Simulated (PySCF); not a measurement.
# What revPBE and B3LYP cost for C2O2Ra

C2O2Ra has 5 atoms, and is taken here with a charge of +2 and with spin multiplicity 1. A run at the B3LYP level (96 basis functions) took 3.3 s in PySCF, on 2 threads of an Arm Neoverse V1, building on an earlier run. Every run below took under ten seconds.

Neighbour distances: Ra–C 3.17 Å, C–O 1.13 Å. Single points with forces, computed with PySCF 2.14.0. Settings: Ra CRENBL with ECP78, C def2-SVP, O def2-SVP (96 functions); density fitting; started from an earlier run. Each run used 2 threads of an Arm Neoverse V1.

| Method | Energy (hartree) | HOMO–LUMO gap (eV) | Wall time |
| --- | --- | --- | --- |
| revPBE | −249.98551 | 6.90 | 2.8 s |
| M06-L | −249.96932 | 7.60 | 4.7 s |
| B3LYP | −250.01245 | 8.74 | 3.3 s |
| ωB97X | −249.95205 | 13.92 | 3.5 s |

No ratio to revPBE is drawn for M06-L, B3LYP or ωB97X, because of a start from an earlier run.

The B3LYP run was launched with `OMP_NUM_THREADS=2 python run.py`.

Each time is the wall time of a single run on a shared host, where other jobs can slow it. Results belong to these settings; their convergence is not shown here.
